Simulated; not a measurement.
# The cost of calculations on C2H4AlNS

C2H4AlNS has 9 atoms, and is taken here with a charge of −1 and with spin multiplicity 2. A run at the B3LYP5/ANO-RCC-VTZP level (214 basis functions) needed 1.9 min, on 2 threads of an Arm Neoverse V2. Every run below took under five minutes.

Neighbour distances include: C–S 1.73 Å, Al–N 1.75 Å, Al–C 1.84 to 1.86 Å, C–C 1.38 Å. Single points, computed with an electronic-structure code. Settings: unrestricted; scalar-relativistic. Each run used 2 threads of an Arm Neoverse V2.
- B3LYP5 (ANO-RCC-VTZP, 214 functions): 1.9 min; energy −775.48502 hartree
- revPBE0 (STO-3G, 37 functions; also forces): 2.0 s; energy −765.72849 hartree

No ratio is drawn from the two times, since the runs differ in settings.

The B3LYP5/ANO-RCC-VTZP run was launched with `dft run in.yaml --threads 2 --pin off --events-out ev --progress --plain --max-ram 4352MiB`.

Times are wall-clock times, each measured once on a host shared with other jobs, which makes it rough. The program was a development build of December 2026, and later builds may differ in speed. Unless noted, its times include a search for a lower state from other starts. Results belong to these settings; their convergence is not shown here.
